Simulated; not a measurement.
# C3H3Zn: results and run times by method

C3H3Zn has 7 atoms, and is taken here with a charge of +1 and with spin multiplicity 1. A run at the CCSD(T)/def2-TZVP level (159 basis functions) finished in 1.7 min, on 2 threads of an Intel Xeon at 2.5 GHz (Skylake/Cascade Lake).

Neighbour distances: Zn–C 1.97 Å, C–C 1.29 to 1.32 Å, C–H 1.10 Å. Single points, computed with an electronic-structure code. Each one ran with 2 threads of an Intel Xeon at 2.5 GHz (Skylake/Cascade Lake).

| Method | Basis | Energy (hartree) | Correlation energy (hartree) | HOMO–LUMO gap (eV) | Wall time | Notes |
| --- | --- | --- | --- | --- | --- | --- |
| PBE0 | def2-TZVPD (189 functions) | −1894.79577 | – | 3.40 | 11 s | also forces |
| CCSD(T) | def2-TZVP (159 functions) | −1893.92961 | −1.08545 | – | 1.7 min | 8 frozen orbitals |

No cost ratio is given, since the runs differ in settings.

Another geometry was used too. Neighbour distances: Zn–C 2.05 Å, C–C 1.27 to 1.31 Å, C–H 1.08 Å. Single point, run with an electronic-structure code. Settings: def2-SVP (88 functions); no search from other starts. r²SCAN-D4 took 2.6 s on 2 threads of an Intel Xeon at 2.5 GHz (Skylake/Cascade Lake). Result: energy −1894.71604 hartree, HOMO–LUMO gap 2.18 eV.

The CCSD(T)/def2-TZVP run was launched with `dft run input.yaml --threads 2 --pin off --max-ram 4350MiB --events-out events.jsonl --progress --plain --runs-dir runs`.

Each time is the wall time of a single run on a host shared with other jobs, which makes it rough. The times of the program are those of a development build of December 2026. Unless noted, its times include a search for a lower state from other starts. The results hold for the settings shown, and need not be converged.
